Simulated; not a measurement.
# C2H4OS at 6 levels of theory: results, times and hardware

C2H4OS has 8 atoms, and is taken here as neutral and with spin multiplicity 1. A run at the CCSD(T)/def2-TZVPP level (191 basis functions) finished in 67 s, on 2 threads of an Arm Neoverse V2.

Neighbour distances include: C–S 1.67 Å, C–O 1.54 Å, C–C 1.35 Å, O–H 0.97 Å. Single points, run with an electronic-structure code. Settings: def2-TZVPP (191 functions). Each one ran with 2 threads of an Arm Neoverse V2.

| Method | Energy (hartree) | Correlation energy (hartree) | HOMO–LUMO gap (eV) | Wall time | Notes |
| --- | --- | --- | --- | --- | --- |
| PBE-D4 | −551.63529 | – | – | 2.4 s |  |
| r²SCAN-D4 | −551.86966 | – | – | 4.4 s |  |
| B3LYP-D4 | −552.00944 | – | – | 3.4 s |  |
| PBE0-D4 | −551.66834 | – | 3.46 | 2.8 s |  |
| ωB97M-V | −551.89585 | – | – | 9.0 s |  |
| CCSD(T) | −551.20092 | −0.80769 | – | 67 s | 8 frozen orbitals |

With matching settings and hardware, r²SCAN-D4 took about 1.9 times as long as PBE-D4, ωB97M-V about 3.8 times and CCSD(T) about 28 times.

The CCSD(T) run was launched with `dft run in.yaml --threads 2 --pin off --events-out ev --progress --plain --max-ram 4352MiB`.

Each time is the wall time of a single run on a host shared with other jobs, which makes it rough. The program was a development build of December 2026, and later builds may differ in speed. Unless noted, its times include a search for a lower state from other starts. The results hold for the settings shown, and need not be converged.
